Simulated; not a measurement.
# MnOF4: results and run times by method

MnOF4 has 6 atoms, and is taken here with a charge of −1 and with spin multiplicity 1. A run at the CCSD(T)/def2-SVPD level (149 basis functions) finished in 96 s, on 4 threads of an Arm Neoverse V1, building on an earlier run. Every run below took under five minutes.

Neighbour distances: Mn–F 1.79 Å, Mn–O 1.52 Å. Single points, run with an electronic-structure code. Settings: no search from other starts; started from an earlier run. Each run used 4 threads of an Arm Neoverse V1.
- PBE-D4 (def2-SVPD, 149 functions): 1.7 s; energy −1624.66217 hartree, HOMO–LUMO gap 0.36 eV
- r²SCAN-D4 (def2-TZVPD, 248 functions): 6.0 s; energy −1625.79810 hartree, HOMO–LUMO gap 0.88 eV
- B3LYP-D4 (def2-TZVPD, 248 functions; also forces): 7.5 s; energy −1626.00827 hartree, HOMO–LUMO gap 3.56 eV
- PBE0-D4 (def2-SVPD, 149 functions): 2.5 s; energy −1624.56848 hartree, HOMO–LUMO gap 4.20 eV
- RPA@PBE (def2-SVPD, 149 functions; 10 frozen orbitals): 11 s; energy −1623.86095 hartree, correlation energy −2.27796 hartree
- CCSD(T) (def2-SVPD, 149 functions; 10 frozen orbitals): 96 s; energy −1623.35463 hartree, correlation energy −1.61891 hartree

No ratio to PBE-D4/def2-SVPD is drawn for the higher levels, because of different settings or a start from an earlier run.

The CCSD(T)/def2-SVPD run was launched with `dft run in.yaml --threads 4 --pin off --events-out ev --progress --plain --max-ram 3916MiB`.

Each time is the wall time of a single run on a shared host, where other jobs can slow it. The program was a development build of December 2026, and later builds may differ in speed. The results hold for the settings shown, and need not be converged.
